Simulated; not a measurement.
Timings for C4H6OS: HF and r²SCAN

C4H6OS (SMILES C=C(O)CC=S) has 12 atoms, and is taken here as neutral and with spin multiplicity 1. A run at the r²SCAN-D4/def2-SVP level (118 basis functions) took 3.0 s, on 2 threads of an Arm Neoverse V1. Every run below took under ten seconds.

Neighbour distances include: C–S 1.61 Å, C–O 1.36 Å, C–C 1.32 to 1.51 Å, O–H 0.96 Å. Single points, computed with an electronic-structure code. Each one ran with 2 threads of an Arm Neoverse V1.

Method     Basis                     Energy (hartree)  HOMO–LUMO gap (eV)  Wall time  Notes
r²SCAN-D4  def2-SVP (118 functions)  −628.94795        2.41                3.0 s      no search from other starts
HF         STO-3G (40 functions)     −620.03096        –                   0.24 s

No ratio is drawn from the two times, since the runs differ in settings.

The r²SCAN-D4/def2-SVP run was launched with:
    dft run input.yaml --threads 2 --pin off --max-ram 5220MiB --events-out events.jsonl --progress --plain --runs-dir runs

Times are wall-clock times, each measured once on a shared host, where other jobs can slow it. The times of the program are those of a development build of December 2026. Unless noted, its times include a search for a lower state from other starts. The results hold for the settings shown, and need not be converged.
